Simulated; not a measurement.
# How long does r²SCAN take for VP2O7?

The system is a crystal of composition VP2O7. A run at the r²SCAN+U level (20 atoms, 6×6×3 k mesh) needed 54 s, on 6 threads of an Intel Xeon Platinum 8375C (Ice Lake). Every run below took under five minutes.

Cell: 20 atoms, space group C2/c, edges of 7.855, 7.855 and 9.573 Å, angles of 125°, 125° and 31°, 12.21 Å³ per atom. Single points with forces and stress, computed with an electronic-structure code. Settings: a 6×6×3 k mesh.
- PBEsol (plane waves to 620 eV with PAW with unfrozen cores; spin-polarised; also field gradients): 3.7 min on 8 threads of an Arm Neoverse V1; gap 1.03 eV, pressure 1.8 GPa, largest force 1.770 eV/Å, net moment 2.00 μB
- r²SCAN+U (plane waves to 500 eV with PAW (an earlier set); U = 1 eV on V; no spin polarisation; also fields on a grid): 54 s on 6 threads of an Intel Xeon Platinum 8375C (Ice Lake); gap 0.03 eV, pressure −0.4 GPa, largest force 1.931 eV/Å

No ratio is drawn from the two times, since the runs differ in hardware and settings. The forces show that the atoms are well away from equilibrium.

The r²SCAN+U run was launched with `dft run input.yaml --threads 6 --pin off --max-ram 14336MiB --backend cpu --events-out ev --progress --plain --runs-dir out`.

Times are wall-clock times, each measured once on a host shared with other jobs, which makes it rough. The times of the program are those of a development build of December 2026. With spin, its times can include a search for a lower state. Gaps are read on the k mesh, which can miss the band edges. The results hold for the settings shown, and need not be converged.
